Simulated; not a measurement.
# Ga4SbN3: results and run times by method

The system is a crystal of composition Ga4SbN3. A run at the r²SCAN level (8 atoms, 8×4×6 k mesh) took 7.4 s, on 4 threads of an AMD EPYC 9R45 (Zen 5). Every run below took under a minute.

Cell: 8 atoms, space group Pmm2, edges of 3.193, 7.563 and 4.829 Å, angles of 90°, 14.58 Å³ per atom. Single points with forces, stress and bands on a path, run with an electronic-structure code. Settings: an 8×4×6 k mesh; no spin polarisation. Each one ran with 4 threads of an AMD EPYC 9R45 (Zen 5).

| Method | Basis | Gap (eV) | Pressure (GPa) | Largest force (eV/Å) | Wall time | Notes |
| --- | --- | --- | --- | --- | --- | --- |
| PBE | PAW, 420 eV | none | 4.4 | 0.154 | 5.5 s | also fields on a grid |
| r²SCAN | PAW, 500 eV | none | 0.0 | 0.005 | 7.4 s |  |

No cost ratio is given, since the runs differ in settings.

Starting cell: 8 atoms, space group Pmm2, edges of 3.228, 7.658 and 4.887 Å, angles of 90°, 15.10 Å³ per atom. Relaxation of cell and atoms, run with an electronic-structure code. Settings: plane waves to 500 eV with PAW; an 8×4×6 k mesh; no spin polarisation. r²SCAN took 30 s on 4 threads of an AMD EPYC 9R45 (Zen 5). Result: relaxed volume 14.58 Å³/atom, no gap.

The r²SCAN (single point) run was launched with `dft run input.yaml --threads 4 --pin off --max-ram 6451MiB --backend cpu --events-out ev --progress --plain --runs-dir out`.

Times are wall-clock times, each measured once on a host shared with other jobs, which makes it rough. The program was a development build of December 2026, and later builds may differ in speed. Results belong to these settings; their convergence is not shown here.
